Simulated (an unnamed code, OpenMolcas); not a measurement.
# How long does CCSD take for SnH3Br?

SnH3Br has 5 atoms, and is taken here as neutral and with spin multiplicity 3, which need not be its ground state. A run at the CCSD/ANO-R0 level (48 basis functions) finished in 6.0 s in OpenMolcas, on 1 thread of an Intel Xeon 6975P-C (Granite Rapids).

Neighbour distances: Sn–Br 2.49 Å, Sn–H 1.70 Å. Single points, run with the unnamed code. Settings: def2-TZVP (116 functions); unrestricted; no search from other starts; core potential. Each run used 4 threads of an Intel Xeon at 2.5 GHz.
- PBE-D4 (started from an earlier run): energy −2789.69573 hartree
- r²SCAN-D4 (started from an earlier run): energy −2790.14800 hartree
- PBE0-D4: energy −2789.78870 hartree

No ratio to PBE-D4 is drawn for r²SCAN-D4 or PBE0-D4, because of different settings or a start from an earlier run.

Another geometry was used too. Neighbour distances: Sn–Br 2.46 Å, Sn–H 1.67 Å. Single point, run with OpenMolcas 26.06. Settings: ANO-R0 (48 functions); restricted open-shell; sfX2C. CCSD (27 frozen orbitals) took 6.0 s on 1 thread of an Intel Xeon 6975P-C (Granite Rapids). Result: energy −8779.65250 hartree.

The CCSD/ANO-R0 run was launched with `pymolcas test.input > test.log`.

Each time is the wall time of a single run on a host shared with other jobs, which makes it rough. The unnamed code was a development build of December 2026. The results hold for the settings shown, and need not be converged.
